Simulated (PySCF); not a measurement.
# Timings for C3H3O3: ωB97X and PBE0

C3H3O3 (SMILES O=C([O-])C1CO1) has 9 atoms, and is taken here with a charge of −1 and with spin multiplicity 1. An NMR calculation at the PBE0/pcSseg-1 level (117 basis functions) finished in 14 s in PySCF, on 1 thread of an Arm Neoverse N1. Every run below took under a minute.

Neighbour distances: C–O 1.23 to 1.41 Å, C–C 1.46 to 1.58 Å, C–H 1.08 to 1.09 Å. NMR calculations, run with PySCF 2.14.0 (with in-house routines). Settings: pcSseg-1 (117 functions); density fitting. Each run used 1 thread of an Arm Neoverse N1.

| Method | Mean C shielding (ppm) | Mean H shielding (ppm) | HOMO–LUMO gap (eV) | Wall time | Notes |
| --- | --- | --- | --- | --- | --- |
| PBE0 | 99.2 | 29.55 | 7.02 | 14 s | also field gradients |
| ωB97X | 101.4 | 29.64 | 11.58 | 15 s |  |

No ratio is drawn from the two times, since the runs differ in settings.

Each time is the wall time of a single run on a host shared with other jobs, which makes it rough. The results hold for the settings shown, and need not be converged.
